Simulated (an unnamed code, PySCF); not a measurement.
What PBE and CCSD(T) cost for TiSiH3O4Cl3

TiSiH3O4Cl3 has 12 atoms, and is taken here as neutral and with spin multiplicity 1.

Neighbour distances include: Ti–Si 3.31 Å, Si–Cl 2.04 to 2.07 Å, Ti–O 1.77 to 1.84 Å, Si–O 1.61 Å. Single points, computed with the unnamed code. Settings: def2-TZVPP. Each run used one NVIDIA H100 GPU and 2 threads of an AMD EPYC 7R13 (Zen 3).

Method     Energy (hartree)  Dipole (D)  Wall time  Notes
LDA        −2813.16356       2.43        4.1 s      also forces
PBE-D4     −2821.69969       2.41        6.9 s      also forces
B97M-V     −2822.18308       2.43        7.5 s      also forces
r²SCAN-D4  −2822.64765       2.49        5.5 s      also forces
B3LYP-D4   −2823.01516       2.41        9.0 s      also forces
PBE0-D4    −2821.82821       2.45        6.1 s      also forces
ωB97M-V    −2822.68944       2.45        8.1 s      also forces
PBE-QIDH   −2821.32934       –           7.3 s
MP2        −2819.73630       –           5.3 s
CCSD(T)    −2819.87401       –           25 s

No ratio to PBE-D4 is drawn for the higher levels, because of different settings or a GPU on a shared host.

Another geometry was used too. Neighbour distances include: Ti–Si 3.32 Å, Si–Cl 2.04 to 2.07 Å, Ti–O 1.76 to 1.84 Å, Si–O 1.61 Å. Single points, run with PySCF 2.14.0. Settings: density fitting. Hardware for each run: 4 threads of an AMD EPYC 9R45 (Zen 5).

Method     Basis                       Energy (hartree)  Correlation energy (hartree)  HOMO–LUMO gap (eV)  Dipole (D)  Notes
PBE-D4     def2-TZVPP (398 functions)  −2821.69981       –                             4.73                1.88
r²SCAN-D4  def2-TZVPP (398 functions)  −2822.64803       –                             5.22                1.92
B3LYP-D4   def2-TZVPP (398 functions)  −2823.01529       –                             6.78                1.89
PBE-QIDH   def2-TZVPP (398 functions)  −2821.32918       –                             –                   –           29 frozen orbitals
MP2        def2-TZVPP (398 functions)  −2819.73590       −2.06638                      –                   –           29 frozen orbitals
CCSD(T)    def2-SVP (174 functions)    −2818.21478       −1.63837                      –                   –           29 frozen orbitals

The CCSD(T)/def2-SVP run was launched with:
    python input.py

Each time is the wall time of a single run on a shared host, where other jobs can slow it. Other jobs may have used the GPU too. The unnamed code was a development build of December 2026, and later builds may differ in speed. Unless noted, its times include a search for a lower state from other starts. Results belong to these settings; their convergence is not shown here.
